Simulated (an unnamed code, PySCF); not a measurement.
# C3H9BO2: results and run times by method

C3H9BO2 (SMILES CCCB(O)O) has 15 atoms, and is taken here as neutral and with spin multiplicity 1. A run at the CCSD(T)/def2-SVP level (129 basis functions) finished in 32 s in the unnamed code, on 2 threads of an Arm Neoverse V2.

Neighbour distances include: B–O 1.36 to 1.37 Å, C–C 1.53 to 1.55 Å, B–C 1.59 Å, O–H 0.96 to 0.97 Å. Single points, computed with the unnamed code. Each run used 2 threads of an Arm Neoverse V2.

| Method | Basis | Energy (hartree) | Correlation energy (hartree) | Wall time | Notes |
| --- | --- | --- | --- | --- | --- |
| MP2 | def2-TZVPP (312 functions) | −294.60811 | −1.10646 | 11 s | 6 frozen orbitals |
| CCSD(T) | def2-SVP (129 functions) | −294.13435 | −0.97199 | 32 s | 6 frozen orbitals |

No cost ratio is given, since the runs differ in settings.

Another geometry was used too. Neighbour distances include: B–O 1.35 to 1.37 Å, C–C 1.52 to 1.53 Å, B–C 1.60 Å, O–H 0.96 Å. TDDFT calculation with polarisability, computed with PySCF 2.14.0 (with in-house routines). Settings: def2-SVPD (198 functions); density fitting; PBE0 (6 singlets and 2 triplets). Result: lowest singlet excitation 7.49 eV, HOMO–LUMO gap 8.58 eV.

Another geometry was used too. Neighbour distances include: B–O 1.36 Å, C–C 1.52 to 1.53 Å, B–C 1.60 Å, O–H 0.96 Å. Single point, run with the unnamed code. Settings: def2-SVP (129 functions); no search from other starts. r²SCAN-D4 took 2.5 s on 2 threads of an Arm Neoverse V2. Result: energy −294.76353 hartree.

The CCSD(T)/def2-SVP run was launched with `dft run input.yaml --threads 2 --pin off --max-ram 4350MiB --events-out events.jsonl --progress --plain --runs-dir runs`.

Times are wall-clock times, each measured once on a host shared with other jobs, which makes it rough. The times of the unnamed code are those of a development build of December 2026. Unless noted, its times include a search for a lower state from other starts. Results belong to these settings; their convergence is not shown here.
